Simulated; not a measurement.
# What PBE0 and RPA@HF cost for C2H3Cl3Sn

C2H3Cl3Sn has 9 atoms, and is taken here with a charge of −1 and with spin multiplicity 2. A run at the RPA@HF/def2-mTZVP level (149 basis functions) needed 17 s, on 4 threads of an Arm Neoverse V2.

Neighbour distances: Sn–Cl 2.33 to 2.34 Å, Sn–C 2.11 Å, C–C 1.33 Å, C–H 1.09 to 1.10 Å. Single point, computed with an electronic-structure code. Settings: def2-SVPD (177 functions); unrestricted; no search from other starts; core potential. PBE0 took 10 s on 2 threads of an Arm Neoverse V1. Result: energy −1672.04372 hartree.

Another geometry was used too. Neighbour distances: Sn–Cl 2.21 to 2.47 Å, Sn–C 2.02 Å, C–C 1.75 Å, C–H 0.88 to 1.24 Å. The geometry need not be a minimum. Single point, computed with an electronic-structure code. Settings: def2-mTZVP (149 functions); unrestricted; core potential. RPA@HF (26 frozen orbitals) took 17 s on 4 threads of an Arm Neoverse V2. Result: energy −1670.17640 hartree, correlation energy −0.85744 hartree.

The RPA@HF/def2-mTZVP run was launched with `dft run in.yaml --threads 4 --pin off --events-out ev --progress --plain --max-ram 11315MiB`.

Times are wall-clock times, each measured once on a shared host, where other jobs can slow it. The times of the program are those of a development build of December 2026. Unless noted, its times include a search for a lower state from other starts. The results hold for the settings shown, and need not be converged.
